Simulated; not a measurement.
# C2H4BrFSi at 8 levels of theory: results, times and hardware

C2H4BrFSi (SMILES F[Si]1(Br)CC1) has 9 atoms, and is taken here as neutral and with spin multiplicity 1. A run at the CCSD(T)/def2-TZVPP level (239 basis functions) took 2.2 min, on 4 threads of an Intel Xeon Platinum 8259CL (Cascade Lake). Every run below took under five minutes.

Neighbour distances include: Si–Br 2.19 Å, Si–F 1.59 Å, Si–C 1.81 Å, C–C 1.60 Å. Single points, run with an electronic-structure code. Hardware for each run: 4 threads of an Intel Xeon Platinum 8259CL (Cascade Lake).

| Method | Basis | Energy (hartree) | Correlation energy (hartree) | HOMO–LUMO gap (eV) | Dipole (D) | Wall time | Notes |
| --- | --- | --- | --- | --- | --- | --- | --- |
| PBE-D4 | def2-TZVPP (239 functions) | −3041.54199 | – | 5.03 | 1.49 | 3.1 s | also forces |
| r²SCAN-D4 | def2-TZVPP (239 functions) | −3042.14796 | – | 5.64 | 1.52 | 5.5 s | also forces |
| PBE0-D4 | def2-TZVPP (239 functions) | −3041.67021 | – | 7.23 | – | 4.5 s |  |
| ωB97M-V | def2-TZVPP (239 functions) | −3042.04918 | – | 11.33 | 1.41 | 14 s | also forces |
| ωB97X-V | def2-TZVPP (239 functions) | −3041.93610 | – | 11.75 | – | 9.5 s |  |
| B2PLYP | def2-TZVPP (239 functions) | −3041.64382 | – | – | – | 8.0 s | 17 frozen orbitals |
| MP2 | def2-QZVPP (450 functions) | −3040.42731 | −1.34772 | – | – | 25 s | 17 frozen orbitals |
| CCSD(T) | def2-TZVPP (239 functions) | −3040.05298 | −1.04018 | – | – | 2.2 min | 17 frozen orbitals |

On like hardware and at like settings, r²SCAN-D4/def2-TZVPP took about 1.8 times as long as PBE-D4/def2-TZVPP, and ωB97M-V/def2-TZVPP about 4.5 times. No ratio to PBE-D4/def2-TZVPP is drawn for the other higher levels, since the runs differ in settings.

The CCSD(T)/def2-TZVPP run was launched with `dft run in.yaml --threads 4 --pin off --events-out ev --progress --plain --max-ram 10444MiB`.

Times are wall-clock times, each measured once on a shared host, where other jobs can slow it. The program was a development build of December 2026, and later builds may differ in speed. Unless noted, its times include a search for a lower state from other starts. The results hold for the settings shown, and need not be converged.
